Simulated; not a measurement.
# C3H9AlOSi: results and run times by method

C3H9AlOSi has 15 atoms, and is taken here as neutral and with spin multiplicity 1. A run at the CCSD(T)/def2-SVP level (137 basis functions) needed 11 s, on 2 threads of an Intel Xeon 6975P-C (Granite Rapids). Every run below took under a minute.

Neighbour distances include: Al–O 1.77 Å, Si–C 1.84 Å, Al–C 1.95 Å, C–O 1.31 Å. Single points, run with an electronic-structure code. Each one ran with 2 threads of an Intel Xeon 6975P-C (Granite Rapids).
- PBE0 (def2-SVPD, 203 functions; also forces): 5.4 s; energy −726.14567 hartree, HOMO–LUMO gap 6.37 eV, dipole 1.41 D
- MP2 (def2-TZVPP, 334 functions; 14 frozen orbitals): 9.0 s; energy −725.63068 hartree, correlation energy −0.94458 hartree
- CCSD(T) (def2-SVP, 137 functions; 14 frozen orbitals): 11 s; energy −725.12982 hartree, correlation energy −0.85433 hartree

No ratio to PBE0/def2-SVPD is drawn for MP2/def2-TZVPP or CCSD(T)/def2-SVP, since the runs differ in settings.

Another geometry was used too. Neighbour distances include: Al–O 1.66 Å, Si–C 1.87 Å, Al–C 1.99 Å, C–O 1.35 Å. Single point, computed with an electronic-structure code. Settings: def2-SVP (137 functions); no search from other starts. r²SCAN-D4 took 1.6 s on 2 threads of an Intel Xeon 6975P-C (Granite Rapids). Result: energy −726.41869 hartree, HOMO–LUMO gap 4.74 eV.

The CCSD(T)/def2-SVP run was launched with `dft run input.yaml --threads 2 --pin off --max-ram 5220MiB --events-out events.jsonl --progress --plain --runs-dir runs`.

Times are wall-clock times, each measured once on a shared host, where other jobs can slow it. The program was a development build of December 2026, and later builds may differ in speed. Unless noted, its times include a search for a lower state from other starts. The results hold for the settings shown, and need not be converged.
